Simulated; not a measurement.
# How long does HSE06 take for Si?

The system is a periodic cell of composition Si. A run at the HSE06 level (128 atoms, 1×1×1 shifted k mesh) needed 88 s, on one NVIDIA H100 GPU and 4 threads of an AMD EPYC 7R13 (Zen 3).

Cell: 128 atoms, space group Fd-3m, edges of 15.471 Å, angles of 60°, 20.46 Å³ per atom. Single points with forces, computed with an electronic-structure code. Settings: a 1×1×1 shifted k mesh; no spin polarisation. Hardware for each run: one NVIDIA H100 GPU and 4 threads of an AMD EPYC 7R13 (Zen 3).

| Method | Basis | Gap (eV) | Pressure (GPa) | Largest force (eV/Å) | Wall time | Notes |
| --- | --- | --- | --- | --- | --- | --- |
| PBE | PAW (an earlier set), 420 eV | 0.85 | – | 0.030 | 15 s |  |
| r²SCAN | PAW (an earlier set), 500 eV | 1.05 | −1.1 | 0.029 | 5.3 s | also stress |
| HSE06 | PAW (an earlier set), 420 eV | 1.47 | −1.3 | 0.034 | 88 s | also stress |

No ratio to PBE is drawn for r²SCAN or HSE06, since the runs differ in settings. From PBE to HSE06 the gap goes from 0.85 to 1.47 eV.

Times are wall-clock times, each measured once on a host shared with other jobs, which makes it rough. Other jobs may have used the GPU too. The times of the program are those of a development build of December 2026. Gaps are read on the k mesh, which can miss the band edges. The results hold for the settings shown, and need not be converged.
